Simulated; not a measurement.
# The cost of calculations on B26SnN27

The system is a supercell of composition B26SnN27. A run at the r²SCAN level (54 atoms, 3×3×3 k mesh) needed 2.0 min, on 4 threads of an Intel Xeon Platinum 8375C (Ice Lake).

Starting cell: 54 atoms, edges of 7.669 Å, angles of 60°, 5.91 Å³ per atom. Relaxation of the atoms, computed with an electronic-structure code. Further output: populations and field gradients. Settings: plane waves to 420 eV with PAW; a 3×3×3 k mesh; spin-polarised. PBE took 1.8 min on 4 threads of an Intel Xeon Platinum 8375C (Ice Lake). Result: no gap, net moment 0.38 μB.

Cell: 54 atoms, edges of 7.669 Å, angles of 60°, 5.91 Å³ per atom. Its atoms' positions may differ from those above. Single point with forces, stress, populations, fields on a grid and field gradients, run with an electronic-structure code. Settings: plane waves to 500 eV with PAW; a 3×3×3 k mesh; spin-polarised. r²SCAN took 2.0 min on 4 threads of an Intel Xeon Platinum 8375C (Ice Lake). Result: no gap, pressure 19.4 GPa, largest force 0.411 eV/Å, net moment 0.37 μB.

The r²SCAN run was launched with `dft run input.yaml --threads 4 --pin off --max-ram 8192MiB --backend cpu --events-out ev --progress --plain --runs-dir out`.

Each time is the wall time of a single run on a host shared with other jobs, which makes it rough. The times of the program are those of a development build of December 2026. With spin, its times can include a search for a lower state. The results hold for the settings shown, and need not be converged.
